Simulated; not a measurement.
# Sn29H36: results and run times by method

Sn29H36 has 65 atoms, and is taken here with a charge of −1 and with spin multiplicity 2. A run at the PBE0-D4/def2-SVP level (934 basis functions) took 30 s, on one NVIDIA H100 GPU and 11 threads of an AMD EPYC 7R13 (Zen 3). Every run below took under a minute.

Neighbour distances: Sn–Sn 2.82 to 2.83 Å, Sn–H 1.74 to 1.75 Å. Single points, computed with an electronic-structure code. Settings: def2-SVP (934 functions); unrestricted; no search from other starts; density fitting; core potential. Each run used one NVIDIA H100 GPU and 11 threads of an AMD EPYC 7R13 (Zen 3).
- LDA (started from an earlier run): 11 s; energy −6227.16926 hartree
- PBE-D4 (started from an earlier run): 14 s; energy −6237.07677 hartree
- PBE0-D4: 30 s; energy −6237.41018 hartree

No ratio to PBE-D4 is drawn for PBE0-D4, since the runs differ in settings.

The PBE0-D4 run was launched with `dft run in.yaml --threads 11 --pin off --events-out ev --progress --plain --max-ram 174080MiB --backend cuda --devices 0, --max-vram 75GiB`.

Each time is the wall time of a single run on a host shared with other jobs, which makes it rough. The program was a development build of December 2026, and later builds may differ in speed. The results hold for the settings shown, and need not be converged.
